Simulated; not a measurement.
# How long does CCSD(T) take for C5H3ClN2?

C5H3ClN2 (SMILES C#Cc1cnc(Cl)[nH]1) has 11 atoms, and is taken here as neutral and with spin multiplicity 1. A run at the CCSD(T)/def2-SVP level (131 basis functions) needed 13 s, on 2 threads of an Intel Xeon 6975P-C (Granite Rapids). Every run below took under a minute.

Neighbour distances include: C–Cl 1.72 Å, C–N 1.31 to 1.39 Å, C–C 1.22 to 1.42 Å, N–H 1.01 Å. Single points, run with an electronic-structure code. Hardware for each run: 2 threads of an Intel Xeon 6975P-C (Granite Rapids).
- MP2 (def2-TZVPP, 301 functions; 12 frozen orbitals): 9.6 s; energy −760.88027 hartree, correlation energy −1.35290 hartree
- CCSD(T) (def2-SVP, 131 functions; 12 frozen orbitals): 13 s; energy −760.20343 hartree, correlation energy −1.17236 hartree

No cost ratio is given, since the runs differ in settings.

Another geometry was used too. Neighbour distances include: C–Cl 1.69 Å, C–N 1.30 to 1.38 Å, C–C 1.20 to 1.40 Å, N–H 1.01 Å. Single point, computed with an electronic-structure code. Settings: def2-SVP (131 functions); no search from other starts. r²SCAN-D4 took 1.5 s on 2 threads of an Intel Xeon 6975P-C (Granite Rapids). Result: energy −761.40216 hartree, HOMO–LUMO gap 4.33 eV.

The CCSD(T)/def2-SVP run was launched with `dft run input.yaml --threads 2 --pin off --max-ram 5220MiB --events-out events.jsonl --progress --plain --runs-dir runs`.

Each time is the wall time of a single run on a host shared with other jobs, which makes it rough. The times of the program are those of a development build of December 2026. Unless noted, its times include a search for a lower state from other starts. The results hold for the settings shown, and need not be converged.
